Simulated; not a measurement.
# C2H5GaGe at 2 levels of theory: results, times and hardware

C2H5GaGe (SMILES [CH2]1[Ga]2[CH2][GeH]12) has 9 atoms, and is taken here as neutral and with spin multiplicity 1. A run at the r²SCAN-D4/def2-SVP level (117 basis functions) needed 2.9 s, on 2 threads of an Intel Xeon Platinum 8375C (Ice Lake). Every run below took under ten seconds.

Neighbour distances include: Ga–Ge 2.90 Å, Ge–C 1.93 Å, Ga–C 2.29 to 2.30 Å, Ge–H 1.56 Å. Single points, computed with an electronic-structure code. Hardware for each run: 2 threads of an Intel Xeon Platinum 8375C (Ice Lake).

| Method | Basis | Energy (hartree) | HOMO–LUMO gap (eV) | Wall time | Notes |
| --- | --- | --- | --- | --- | --- |
| r²SCAN-D4 | def2-SVP (117 functions) | −4080.39257 | 2.48 | 2.9 s | no search from other starts |
| HF | STO-3G (51 functions) | −4030.21939 | – | 3.3 s |  |

No cost ratio is given, since the runs differ in settings.

The r²SCAN-D4/def2-SVP run was launched with `dft run input.yaml --threads 2 --pin off --max-ram 4350MiB --events-out events.jsonl --progress --plain --runs-dir runs`.

Each time is the wall time of a single run on a shared host, where other jobs can slow it. The times of the program are those of a development build of December 2026. Unless noted, its times include a search for a lower state from other starts. Results belong to these settings; their convergence is not shown here.
